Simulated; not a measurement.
# What PBE and HSE06 cost for KAlS2

The system is a crystal of composition KAlS2. A run at the HSE06 level (4 atoms, 4×4×4 k mesh) needed 19 s, on 2 threads of an Arm Neoverse V2. Every run below took under a minute.

Cell: 4 atoms, space group P4/mmm, edges of 3.971, 3.971 and 5.441 Å, angles of 90°, 21.45 Å³ per atom. Single points with forces and stress, computed with an electronic-structure code. Settings: no spin polarisation. Each run used 2 threads of an Arm Neoverse V2.
- PBE (plane waves to 420 eV with PAW; 6×6×6 mesh; also bands on a path and fields on a grid): 3.0 s; no gap, pressure 1.2 GPa
- r²SCAN (plane waves to 500 eV with PAW; 6×6×6 mesh; also bands on a path): 4.6 s; no gap, pressure 0.0 GPa
- HSE06 (plane waves to 420 eV with PAW; 4×4×4 mesh): 19 s; no gap, pressure −0.7 GPa

No ratio to PBE is drawn for r²SCAN or HSE06, since the runs differ in settings.

Starting cell: 4 atoms, space group P4/mmm, edges of 3.987, 3.987 and 5.528 Å, angles of 90°, 21.97 Å³ per atom. Relaxation of cell and atoms, run with an electronic-structure code. Settings: plane waves to 500 eV with PAW; a 6×6×4 k mesh; no spin polarisation. r²SCAN took 13 s on 2 threads of an Arm Neoverse V2. Result: relaxed volume 21.45 Å³/atom, no gap.

The HSE06 run was launched with `dft run input.yaml --threads 2 --pin off --max-ram 2211MiB --backend cpu --events-out ev --progress --plain --runs-dir out`.

Each time is the wall time of a single run on a shared host, where other jobs can slow it. The program was a development build of December 2026, and later builds may differ in speed. Results belong to these settings; their convergence is not shown here.
